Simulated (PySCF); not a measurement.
# Timings for C13H15NO2: PBE, B3LYP and more

C13H15NO2 (SMILES O=C1CCC(CNC(=O)c2ccccc2)C1) has 31 atoms, and is taken here as neutral and with spin multiplicity 1. An NMR calculation at the B3LYP/pcSseg-1 level (347 basis functions) took 7.8 min in PySCF, on 1 thread of an Intel Xeon Platinum 8259CL (Cascade Lake).

Neighbour distances include: C–O 1.20 to 1.22 Å, C–N 1.36 to 1.44 Å, C–C 1.38 to 1.54 Å, N–H 1.01 Å. NMR calculations, run with PySCF 2.14.0 (with in-house routines). Settings: pcSseg-1 (347 functions); density fitting. Hardware for each run: 1 thread of an Intel Xeon Platinum 8259CL (Cascade Lake).

| Method | Mean C shielding (ppm) | Mean H shielding (ppm) | HOMO–LUMO gap (eV) | Wall time | Notes |
| --- | --- | --- | --- | --- | --- |
| PBE | 74.9 | 27.12 | 3.57 | 11 min |  |
| B3LYP | 72.3 | 27.37 | 5.59 | 7.8 min |  |
| PBE0 | 78.3 | 27.21 | 6.00 | 8.3 min | also fields on a grid |

No ratio to PBE is drawn for B3LYP or PBE0, because of different settings or possibly different loads on the hosts. A busy host probably lengthened the runs of PBE, B3LYP and PBE0.

Times are wall-clock times, each measured once on a host shared with other jobs, which makes it rough. Results belong to these settings; their convergence is not shown here.
